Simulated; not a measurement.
# CP: results and run times by method

CP has 2 atoms, and is taken here as neutral and with spin multiplicity 2. A run at the B2PLYP/def2-QZVPP level (127 basis functions) took 6.0 s, on 1 thread of an Arm Neoverse V1.

Neighbour distances: C–P 1.55 Å. The geometry need not be a minimum. Single points, run with an electronic-structure code.

| Method | Basis | Energy (hartree) | Correlation energy (hartree) | Wall time | Hardware | Notes |
| --- | --- | --- | --- | --- | --- | --- |
| BLYP | def2-QZVPP (127 functions) | −379.33466 | – | 4.5 s | 1 thread, Arm Neoverse V1 | unrestricted |
| PBE | def2-QZVPP (127 functions) | −379.12890 | – | 3.9 s | 1 thread, Arm Neoverse V1 | unrestricted |
| B97M-V | def2-QZVPP (127 functions) | −379.24339 | – | 7.5 s | 1 thread, Arm Neoverse V1 | unrestricted |
| r²SCAN | def2-QZVPP (127 functions) | −379.28359 | – | 5.5 s | 1 thread, Arm Neoverse V1 | unrestricted |
| HF | def2-QZVPP (127 functions) | −378.51501 | – | 2.4 s | 1 thread, Arm Neoverse V1 | unrestricted |
| B3LYP | def2-QZVPP (127 functions) | −379.35071 | – | 3.2 s | 1 thread, Arm Neoverse V1 | unrestricted |
| PBE0 | def2-QZVPP (127 functions) | −379.14922 | – | 3.1 s | 1 thread, Arm Neoverse V1 | unrestricted |
| ωB97M-V | def2-QZVPP (127 functions) | −379.29630 | – | 20 s | 1 thread, Arm Neoverse V1 | unrestricted |
| B2PLYP | def2-QZVPP (127 functions) | −379.18229 | – | 6.0 s | 1 thread, Arm Neoverse V1 | 6 frozen orbitals; unrestricted |
| RPA@PBE | 6-31G (22 functions) | −378.61152 | −0.24145 | 0.85 s | 1 thread, AMD EPYC 7B13 (Zen 3) | 6 frozen orbitals; unrestricted |
| SC-NEVPT2(3,3) | 6-31G (22 functions) | −378.53790 | – | 0.36 s | 1 thread, AMD EPYC 9B14 | frozen core; restricted open-shell |
| CCSD(T) | 6-31G (22 functions) | −378.55777 | −0.17678 | 1.3 s | 1 thread, AMD EPYC 7B13 (Zen 3) | 6 frozen orbitals; restricted open-shell; also forces |
| CCSDT(Q) | 6-31G (22 functions) | −378.56009 | −0.17910 | 4.4 s | 1 thread, AMD EPYC 7B13 (Zen 3) | 6 frozen orbitals; restricted open-shell |
| CCSDTQ | 6-31G (22 functions) | −378.55992 | −0.17892 | 38 s | 1 thread, AMD EPYC 7B13 (Zen 3) | 6 frozen orbitals; restricted open-shell |
| full CI | 6-31G (22 functions) | −378.56014 | – | 21 s | 1 thread, AMD EPYC 7B13 (Zen 3) | 6 frozen orbitals; restricted open-shell |

No ratio to PBE/def2-QZVPP is drawn for the higher levels, because of different hardware or settings or searches for a lower state. ⟨S²⟩ of the unrestricted determinant reaches 1.59, against 0.75 for a pure spin state. CCSDTQ/6-31G lies 2.15 millihartree below CCSD(T)/6-31G.

Another geometry was used too. No bond of normal length joins C and P, which come within 2.80 Å. The geometry need not be a minimum. Single points, run with an electronic-structure code. Settings: 6-31G (22 functions); unrestricted. Hardware for each run: 1 thread of an AMD EPYC 9B14.

| Method | Energy (hartree) | Correlation energy (hartree) | Wall time | Notes |
| --- | --- | --- | --- | --- |
| PBE | −378.88919 | – | 2.7 s |  |
| MP2 | −378.40366 | −0.03943 | 0.60 s | 6 frozen orbitals |

No cost ratio is given, since the runs differ in settings. ⟨S²⟩ of the unrestricted determinant reaches 2.59, against 0.75 for a pure spin state.

The B2PLYP/def2-QZVPP run was launched with `dft run in.yaml --threads 1 --pin off --events-out ev --progress --plain --max-ram 2393MiB`.

Times are wall-clock times, each measured once on a shared host, where other jobs can slow it. The program was a development build of December 2026, and later builds may differ in speed. Unless noted, its times include a search for a lower state from other starts. Results belong to these settings; their convergence is not shown here.
